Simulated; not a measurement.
# C6H7BO: results and run times by method

C6H7BO (SMILES Bc1ccc(O)cc1) has 15 atoms, and is taken here as neutral and with spin multiplicity 1. A run at the CCSD(T)/def2-SVP level (147 basis functions) finished in 2.7 min, on 2 threads of an AMD EPYC (Zen 3). Every run below took under five minutes.

Neighbour distances include: C–O 1.35 Å, C–C 1.39 to 1.42 Å, B–C 1.53 Å, O–H 0.97 Å. Single points, run with an electronic-structure code. Each run used 2 threads of an AMD EPYC (Zen 3).

| Method | Basis | Energy (hartree) | Correlation energy (hartree) | Wall time | Notes |
| --- | --- | --- | --- | --- | --- |
| MP2 | def2-TZVPP (346 functions) | −332.21979 | −1.27503 | 60 s | 8 frozen orbitals |
| CCSD(T) | def2-SVP (147 functions) | −331.71048 | −1.13511 | 2.7 min | 8 frozen orbitals |

No ratio is drawn from the two times, since the runs differ in settings.

Another geometry was used too. Neighbour distances include: C–O 1.36 Å, C–C 1.38 to 1.40 Å, B–C 1.54 Å, O–H 0.97 Å. Single point, run with an electronic-structure code. Settings: def2-SVP (147 functions); no search from other starts. r²SCAN-D4 took 12 s on 2 threads of an AMD EPYC (Zen 3). Result: energy −332.47157 hartree, HOMO–LUMO gap 3.87 eV.

The CCSD(T)/def2-SVP run was launched with `dft run input.yaml --threads 2 --pin off --max-ram 5220MiB --events-out events.jsonl --progress --plain --runs-dir runs`.

Times are wall-clock times, each measured once on a host shared with other jobs, which makes it rough. The times of the program are those of a development build of December 2026. Unless noted, its times include a search for a lower state from other starts. The results hold for the settings shown, and need not be converged.
